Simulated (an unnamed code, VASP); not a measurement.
# How long does r²SCAN take for ScGa3P4?

The system is a crystal of composition ScGa3P4. A relaxation of cell and atoms at the r²SCAN+rVV10 level (8 atoms, 4×4×4 k mesh) needed 29 min in VASP, with 1 MPI rank on an AMD EPYC (Zen 5).

Starting cell: 8 atoms, space group P-43m, edges of 5.564 Å, angles of 90°, 21.54 Å³ per atom. Relaxation of cell and atoms, run with VASP 6.6.1. Settings: plane waves to 550 eV with PAW (Ga_d, P, Sc_sv); a 4×4×4 k mesh; no spin polarisation. r²SCAN+rVV10 took 29 min with 1 MPI rank on an AMD EPYC (Zen 5). Result: relaxed volume 21.62 Å³/atom, gap 1.65 eV.

The time of r²SCAN+rVV10 includes a first relaxation with PBE, which took 5.2 min.

Starting cell: 8 atoms, space group P-43m, edges of 5.668 Å, angles of 90°, 22.76 Å³ per atom. Relaxation of cell and atoms, computed with the unnamed code. Settings: plane waves to 420 eV with PAW; a 4×4×4 k mesh; no spin polarisation; PBEsol. Result: relaxed volume 21.54 Å³/atom, gap 1.28 eV.

Each step of the r²SCAN+rVV10 run was launched with `mpirun -np 1 vasp_std > vasp.out`.

Each time is the wall time of a single run on a host shared with other jobs, which makes it rough. The unnamed code was a development build of December 2026. Gaps are read on the k mesh, which can miss the band edges. Results belong to these settings; their convergence is not shown here.
